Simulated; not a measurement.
C6H9FO: results and run times by method

C6H9FO (SMILES CC1(F)CC=COC1) has 17 atoms, and is taken here as neutral and with spin multiplicity 1. A run at the CCSD(T)/def2-SVP level (157 basis functions) finished in 57 s, on 4 threads of an Arm Neoverse V1.

Neighbour distances: C–F 1.40 Å, C–O 1.36 to 1.42 Å, C–C 1.34 to 1.53 Å, C–H 1.09 to 1.11 Å. Single points, run with an electronic-structure code. Hardware for each run: 4 threads of an Arm Neoverse V1.

Method   Basis                       Energy (hartree)  Correlation energy (hartree)  Wall time  Notes
MP2      def2-TZVPP (374 functions)  −408.36209        −1.47481                      12 s       8 frozen orbitals
CCSD(T)  def2-SVP (157 functions)    −407.70513        −1.28797                      57 s       8 frozen orbitals

No cost ratio is given, since the runs differ in settings.

Another geometry was used too. Neighbour distances: C–F 1.39 Å, C–O 1.36 to 1.41 Å, C–C 1.32 to 1.53 Å, C–H 1.08 to 1.10 Å. Single point, run with an electronic-structure code. Settings: def2-SVP (157 functions); no search from other starts. r²SCAN-D4 took 2.0 s on 4 threads of an Arm Neoverse V1. Result: energy −408.57552 hartree.

The CCSD(T)/def2-SVP run was launched with:
    dft run input.yaml --threads 4 --pin off --max-ram 7830MiB --events-out events.jsonl --progress --plain --runs-dir runs

Each time is the wall time of a single run on a shared host, where other jobs can slow it. The program was a development build of December 2026, and later builds may differ in speed. Unless noted, its times include a search for a lower state from other starts. The results hold for the settings shown, and need not be converged.
